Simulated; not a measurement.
# How long does r²SCAN take for Rb9?

The system is a slab of composition Rb9. A run at the r²SCAN level (9 atoms, 7×7×1 k mesh) finished in 32 s, on 2 threads of an AMD EPYC 9R45 (Zen 5). Every run below took under a minute.

Starting cell: 9 atoms, edges of 5.590, 5.590 and 42.360 Å, angles of 90°. Relaxation of the atoms, run with an electronic-structure code. Settings: plane waves to 420 eV with PAW (an earlier set); an 8×8×1 k mesh; no spin polarisation. PBEsol took 43 s on 2 threads of an AMD EPYC 9R45 (Zen 5). Result: no gap.

Another structure of this composition: 9 atoms, edges of 5.728, 5.728 and 42.912 Å, angles of 90°. Single point with forces, computed with an electronic-structure code. Settings: plane waves to 500 eV with PAW (an earlier set); a 7×7×1 k mesh; no spin polarisation. r²SCAN took 32 s on 2 threads of an AMD EPYC 9R45 (Zen 5). Result: no gap, largest force 0.020 eV/Å.

The r²SCAN run was launched with `dft run input.yaml --threads 2 --pin off --max-ram 6144MiB --backend cpu --events-out ev --progress --plain --runs-dir out`.

Times are wall-clock times, each measured once on a shared host, where other jobs can slow it. The times of the program are those of a development build of December 2026. Results belong to these settings; their convergence is not shown here.
